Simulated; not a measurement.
# What PBE and HSE06 cost for TiGa26P27

The system is a supercell of composition TiGa26P27 with a charge of +1 per cell. A run at the HSE06 level (54 atoms, 1×1×1 shifted k mesh) took 17 s, on one NVIDIA H100 GPU and 4 threads of an AMD EPYC 7R13 (Zen 3), building on an earlier run.

Cell: 54 atoms, edges of 11.565 Å, angles of 60°, 20.25 Å³ per atom. Single points with forces, run with an electronic-structure code. Settings: no spin polarisation. Each run used one NVIDIA H100 GPU and 4 threads of an AMD EPYC 7R13 (Zen 3).
- PBE (plane waves to 420 eV with PAW (an earlier set); 2×2×2 shifted mesh; started from an earlier run; also populations and analysis of states): 6.2 s; gap 0.81 eV, largest force 0.025 eV/Å
- r²SCAN (plane waves to 500 eV with PAW (an earlier set); 2×2×2 shifted mesh): 5.7 s; gap 1.05 eV, largest force 0.121 eV/Å
- HSE06 (plane waves to 420 eV with PAW (an earlier set); 1×1×1 shifted mesh; started from an earlier run; also populations and analysis of states): 17 s; largest force 0.246 eV/Å

No ratio to PBE is drawn for r²SCAN or HSE06, since the runs differ in settings. At one k point in this cell, the results of HSE06 may be off.

Each time is the wall time of a single run on a shared host, where other jobs can slow it. Other jobs may have used the GPU too. The program was a development build of December 2026, and later builds may differ in speed. Gaps lie between the cell's highest filled and lowest empty level on the k mesh. Results belong to these settings; their convergence is not shown here.
